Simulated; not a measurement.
# Timings for Ga16AlN15H: PBE, HSE06 and more

The system is a supercell of composition Ga16AlN15H with a charge of +1 per cell. A run at the HSE06 level (33 atoms, 1×1×1 shifted k mesh) needed 60 s, on one NVIDIA H100 GPU and 2 threads of an AMD EPYC 7R13 (Zen 3), building on an earlier run. Every run below took under five minutes.

Cell: 33 atoms, edges of 6.437, 6.437 and 10.487 Å, angles of 90°, 90° and 120°, 11.40 Å³ per atom. Single points with forces, run with an electronic-structure code. Settings: a 1×1×1 shifted k mesh; spin-polarised; total moment held. Each one ran with one NVIDIA H100 GPU and 2 threads of an AMD EPYC 7R13 (Zen 3).
- PBE (plane waves to 550 eV with PAW (an earlier set)): 4.6 s; gap 0.59 eV, largest force 0.009 eV/Å, net moment 2.00 μB
- r²SCAN (plane waves to 500 eV with PAW (an earlier set)): 20 s; gap 0.99 eV, largest force 0.232 eV/Å, net moment 2.00 μB
- HSE06 (plane waves to 420 eV with PAW (an earlier set); started from an earlier run; also populations, field gradients and analysis of states): 60 s; gap 1.58 eV, largest force 0.201 eV/Å, net moment 2.00 μB

No ratio to PBE is drawn for r²SCAN or HSE06, since the runs differ in settings. At one k point in this cell, the results of HSE06 may be off.

Times are wall-clock times, each measured once on a host shared with other jobs, which makes it rough. Other jobs may have used the GPU too. The times of the program are those of a development build of December 2026. With spin, its times can include a search for a lower state. Gaps lie between the cell's highest filled and lowest empty level on the k mesh. The 1×1×1 mesh is coarse, and a denser one would cost more. The results hold for the settings shown, and need not be converged.
